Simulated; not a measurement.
# CH9AlSi2: results and run times by method

CH9AlSi2 (SMILES [SiH3][CH2][AlH][SiH3]) has 13 atoms, and is taken here as neutral and with spin multiplicity 1. A run at the CCSD(T)/def2-TZVPP level (283 basis functions) needed 3.4 min, on 4 threads of an Arm Neoverse N1. Every run below took under five minutes.

Neighbour distances include: Al–Si 2.46 Å, Si–C 1.86 Å, Al–C 1.96 Å, Si–H 1.49 Å. Single points, run with an electronic-structure code. Hardware for each run: 4 threads of an Arm Neoverse N1.

| Method | Basis | Energy (hartree) | Correlation energy (hartree) | HOMO–LUMO gap (eV) | Dipole (D) | Wall time | Notes |
| --- | --- | --- | --- | --- | --- | --- | --- |
| PBE-D4 | def2-TZVPP (283 functions) | −864.45348 | – | 3.67 | 0.71 | 4.8 s | also forces |
| r²SCAN-D4 | def2-TZVPP (283 functions) | −864.84914 | – | 4.14 | 0.73 | 9.5 s | also forces |
| PBE0-D4 | def2-TZVPP (283 functions) | −864.55002 | – | 5.49 | – | 6.0 s |  |
| ωB97M-V | def2-TZVPP (283 functions) | −864.84959 | – | 9.10 | 0.65 | 23 s | also forces |
| ωB97X-V | def2-TZVPP (283 functions) | −864.81763 | – | 9.62 | – | 16 s |  |
| B2PLYP | def2-TZVPP (283 functions) | −864.55019 | – | – | – | 10 s | 16 frozen orbitals |
| MP2 | def2-QZVPP (537 functions) | −863.50177 | −0.55008 | – | – | 42 s | 16 frozen orbitals |
| CCSD(T) | def2-TZVPP (283 functions) | −863.53187 | −0.60721 | – | – | 3.4 min | 16 frozen orbitals |

With matching settings and hardware, r²SCAN-D4/def2-TZVPP took about 2.0 times as long as PBE-D4/def2-TZVPP, and ωB97M-V/def2-TZVPP about 4.7 times. No ratio to PBE-D4/def2-TZVPP is drawn for the other higher levels, since the runs differ in settings.

The CCSD(T)/def2-TZVPP run was launched with `dft run in.yaml --threads 4 --pin off --events-out ev --progress --plain --max-ram 10444MiB`.

Times are wall-clock times, each measured once on a shared host, where other jobs can slow it. The program was a development build of December 2026, and later builds may differ in speed. Unless noted, its times include a search for a lower state from other starts. Results belong to these settings; their convergence is not shown here.
